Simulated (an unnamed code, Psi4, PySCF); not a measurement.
# What PBE and CCSD(T) cost for C2H3S

C2H3S (SMILES C[C]=S) has 6 atoms, and is taken here as neutral and with spin multiplicity 2. A run at the CCSD(T)/def2-TZVPP level (146 basis functions) took 48 s in the unnamed code, on 2 threads of an Arm Neoverse V1.

Neighbour distances: C–S 1.56 Å, C–C 1.46 Å, C–H 1.09 to 1.10 Å. Single points, computed with the unnamed code. Settings: def2-TZVPP (146 functions); unrestricted. Each one ran with 2 threads of an Arm Neoverse V1.

| Method | Energy (hartree) | Correlation energy (hartree) | Wall time | Notes |
| --- | --- | --- | --- | --- |
| PBE-D4 | −475.90404 | – | 2.9 s |  |
| r²SCAN-D4 | −476.10230 | – | 6.5 s |  |
| B3LYP-D4 | −476.20362 | – | 3.0 s |  |
| PBE0-D4 | −475.94110 | – | 3.6 s |  |
| ωB97M-V | −476.11109 | – | 11 s |  |
| CCSD(T) | −475.52502 | −0.53427 | 48 s | 7 frozen orbitals |

No ratio to PBE-D4 is drawn for the higher levels, because of different settings or searches for a lower state. ⟨S²⟩ of the unrestricted determinant reaches 0.91, against 0.75 for a pure spin state.

Another geometry was used too. Neighbour distances: C–S 1.57 Å, C–C 1.46 Å, C–H 1.09 Å. Single points, computed with Psi4 1.11. Settings: unrestricted.

| Method | Basis | Energy (hartree) | Dipole (D) | Notes |
| --- | --- | --- | --- | --- |
| r²SCAN | aug-cc-pVDZ (100 functions) | −476.06919 | 2.17 | also forces |
| HF | def2-SVP (61 functions) | −474.76250 | 2.14 |  |
| PBE0 | def2-SVP (61 functions) | −475.71187 | 2.08 |  |
| DSD-BLYP | 6-311++G** (95 functions) | −475.79190 | – | 7 frozen orbitals; density fitting; density fitting for correlation |

No ratio to r²SCAN/aug-cc-pVDZ is drawn for PBE0/def2-SVP or DSD-BLYP/6-311++G**, since the runs differ in hardware and settings. ⟨S²⟩ of the unrestricted determinant reaches 0.96, against 0.75 for a pure spin state.

Another geometry was used too. Neighbour distances: C–S 1.57 Å, C–C 1.47 Å, C–H 1.10 Å. Single points, run with PySCF 2.14.0 (with in-house routines). Settings: def2-TZVP (117 functions); unrestricted; density fitting. Each run used 1 thread of an Arm Neoverse V1.

| Method | Energy (hartree) | Dipole (D) |
| --- | --- | --- |
| PBE-D3(BJ) | −475.90360 | 1.94 |
| TPSS-D3(BJ) | −476.22147 | 2.01 |
| HF | −474.98919 | 2.26 |
| ωB97X-D3(BJ) | −476.21898 | 2.07 |

On like hardware and at like settings, ωB97X-D3(BJ) took about as long as PBE-D3(BJ). No ratio to PBE-D3(BJ) is drawn for TPSS-D3(BJ), since the runs differ in settings. ⟨S²⟩ of the unrestricted determinant reaches 0.93, against 0.75 for a pure spin state.

The CCSD(T)/def2-TZVPP run was launched with `dft run in.yaml --threads 2 --pin off --events-out ev --progress --plain --max-ram 4352MiB`.

Times are wall-clock times, each measured once on a shared host, where other jobs can slow it. The times of the unnamed code are those of a development build of December 2026. Unless noted, its times include a search for a lower state from other starts. The results hold for the settings shown, and need not be converged.
